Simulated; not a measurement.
# How long does PBE0 take for SiNH5O2?

SiNH5O2 (SMILES N[SiH](O)O) has 9 atoms, and is taken here as neutral and with spin multiplicity 3, which need not be its ground state. A run at the PBE0/def2-TZVPD level (205 basis functions) needed 10 s, on 2 threads of an Arm Neoverse V2. Every run below took under a minute.

Neighbour distances include: Si–O 1.66 to 1.67 Å, Si–N 1.72 Å, Si–H 1.48 Å, O–H 0.97 Å. Single point, run with an electronic-structure code. Settings: def2-TZVPD (205 functions); unrestricted. PBE0 took 10 s on 2 threads of an Arm Neoverse V2. Result: energy −497.36438 hartree.

Another geometry was used too. Neighbour distances include: Si–O 1.63 Å, Si–N 1.72 Å, Si–H 1.46 Å, O–H 0.95 Å. Single point, computed with an electronic-structure code. Settings: def2-SVP (85 functions); unrestricted; no search from other starts. r²SCAN-D4 took 2.6 s on 2 threads of an Arm Neoverse V2. Result: energy −497.17512 hartree.

The PBE0/def2-TZVPD run was launched with `dft run input.yaml --threads 2 --pin off --max-ram 4350MiB --events-out events.jsonl --progress --plain --runs-dir runs`.

Times are wall-clock times, each measured once on a host shared with other jobs, which makes it rough. The times of the program are those of a development build of December 2026. Unless noted, its times include a search for a lower state from other starts. The results hold for the settings shown, and need not be converged.
